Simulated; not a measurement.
# What PBE and r²SCAN cost for Tl3As

The system is a crystal of composition Tl3As. A run at the r²SCAN level (4 atoms, 5×5×5 k mesh) needed 13 s, on 2 threads of an Arm Neoverse V2. Every run below took under a minute.

Cell: 4 atoms, space group Pm-3m, edges of 4.857 Å, angles of 90°, 28.64 Å³ per atom. Single points with forces, stress and bands on a path, computed with an electronic-structure code. Settings: a 5×5×5 k mesh; no spin polarisation. Each one ran with 2 threads of an Arm Neoverse V2.
- LDA (plane waves to 420 eV with PAW): 4.7 s; no gap, pressure −4.4 GPa
- PBE (plane waves to 420 eV with PAW): 4.8 s; no gap, pressure 0.1 GPa
- r²SCAN (plane waves to 500 eV with PAW; also band characters): 13 s; no gap, pressure −0.9 GPa

No ratio to PBE is drawn for r²SCAN, since the runs differ in settings.

The r²SCAN run was launched with `dft run input.yaml --threads 2 --pin off --max-ram 5632MiB --backend cpu --events-out ev --progress --plain --runs-dir out`.

Each time is the wall time of a single run on a shared host, where other jobs can slow it. The program was a development build of December 2026, and later builds may differ in speed. Results belong to these settings; their convergence is not shown here.
